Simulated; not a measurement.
C4H6BF: results and run times by method

C4H6BF (SMILES FC1=CBCC1) has 12 atoms, and is taken here as neutral and with spin multiplicity 3, which need not be its ground state. A run at the PBE0/def2-SVPD level (171 basis functions) took 8.1 s, on 2 threads of an Arm Neoverse V1.

Neighbour distances include: C–F 1.34 Å, C–C 1.37 to 1.54 Å, B–C 1.53 to 1.59 Å, C–H 1.10 to 1.11 Å. Single point, run with an electronic-structure code. Settings: def2-SVPD (171 functions); unrestricted. PBE0 took 8.1 s on 2 threads of an Arm Neoverse V1. Result: energy −280.06379 hartree.

Another geometry was used too. Neighbour distances include: C–F 1.34 Å, C–C 1.34 to 1.54 Å, B–C 1.53 to 1.59 Å, C–H 1.08 to 1.09 Å. Single point, run with an electronic-structure code. Settings: def2-SVP (114 functions); unrestricted; no search from other starts. r²SCAN-D4 took 4.5 s on 2 threads of an Arm Neoverse V1. Result: energy −280.20399 hartree.

The PBE0/def2-SVPD run was launched with:
    dft run input.yaml --threads 2 --pin off --max-ram 4350MiB --events-out events.jsonl --progress --plain --runs-dir runs

Each time is the wall time of a single run on a shared host, where other jobs can slow it. The program was a development build of December 2026, and later builds may differ in speed. Unless noted, its times include a search for a lower state from other starts. Results belong to these settings; their convergence is not shown here.
